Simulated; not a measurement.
Timings for GaSnSe2: PBE and r²SCAN

The system is a crystal of composition GaSnSe2. A run at the r²SCAN level (4 atoms, 12×12×12 k mesh) took 78 s, on 1 thread of an Intel Xeon at 2.7 GHz. Every run below took under five minutes.

Cell: 4 atoms, space group R-3m, edges of 7.150 Å, angles of 33.3°, 24.58 Å³ per atom. Single points with forces and stress, computed with an electronic-structure code. Settings: a 12×12×12 k mesh; no spin polarisation. Hardware for each run: 1 thread of an Intel Xeon at 2.7 GHz.

Method  Basis        Gap (eV)  Pressure (GPa)  Largest force (eV/Å)  Wall time  Notes
PBE     PAW, 420 eV  none      0.0             0.002                 1.9 min    also bands on a path, DOS, Bader charges and populations
r²SCAN  PAW, 500 eV  none      −1.6            0.007                 78 s

No cost ratio is given, since the runs differ in settings.

The r²SCAN run was launched with:
    dft run input.yaml --threads 1 --pin off --max-ram 2560MiB --backend cpu --events-out ev --progress --plain --runs-dir out

Times are wall-clock times, each measured once on a shared host, where other jobs can slow it. The program was a development build of December 2026, and later builds may differ in speed. Results belong to these settings; their convergence is not shown here.
